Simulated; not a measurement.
C3H9NS2W: results and run times by method

C3H9NS2W has 16 atoms, and is taken here with a charge of +1 and with spin multiplicity 2. A run at the MP2/def2-QZVPP level (719 basis functions) finished in 38 s, on one NVIDIA H100 GPU and 2 threads of an AMD EPYC 7R13 (Zen 3). Every run below took under a minute.

Neighbour distances include: W–S 2.13 Å, W–N 1.91 Å, W–C 2.11 Å, C–N 1.45 Å. Single points, run with an electronic-structure code. Settings: unrestricted; core potential. Each one ran with one NVIDIA H100 GPU and 2 threads of an AMD EPYC 7R13 (Zen 3).

Method     Basis                       Energy (hartree)  Correlation energy (hartree)  Wall time  Notes
PBE-D4     def2-TZVPP (390 functions)  −1037.39297       –                             15 s
r²SCAN-D4  def2-TZVPP (390 functions)  −1037.78643       –                             21 s
B3LYP-D4   def2-TZVPP (390 functions)  −1037.98203       –                             9.0 s
PBE0-D4    def2-TZVPP (390 functions)  −1037.40223       –                             8.5 s
ωB97M-V    def2-TZVPP (390 functions)  −1037.64162       –                             18 s
B2PLYP     def2-TZVPP (390 functions)  −1037.36922       –                             16 s       14 frozen orbitals
MP2        def2-TZVPP (390 functions)  −1036.20724       −1.56158                      33 s       14 frozen orbitals
MP2        def2-QZVPP (719 functions)  −1036.36959       −1.69167                      38 s       14 frozen orbitals

No ratio to PBE-D4/def2-TZVPP is drawn for the higher levels, because of different settings or searches for a lower state. ⟨S²⟩ of the unrestricted determinant reaches 1.07, against 0.75 for a pure spin state.

The MP2/def2-QZVPP run was launched with:
    dft run in.yaml --threads 2 --pin off --events-out ev --progress --plain --max-ram 22528MiB --backend cuda --devices 0, --max-vram 18GiB

Each time is the wall time of a single run on a shared host, where other jobs can slow it. Other jobs may have used the GPU too. The program was a development build of December 2026, and later builds may differ in speed. Unless noted, its times include a search for a lower state from other starts. The results hold for the settings shown, and need not be converged.
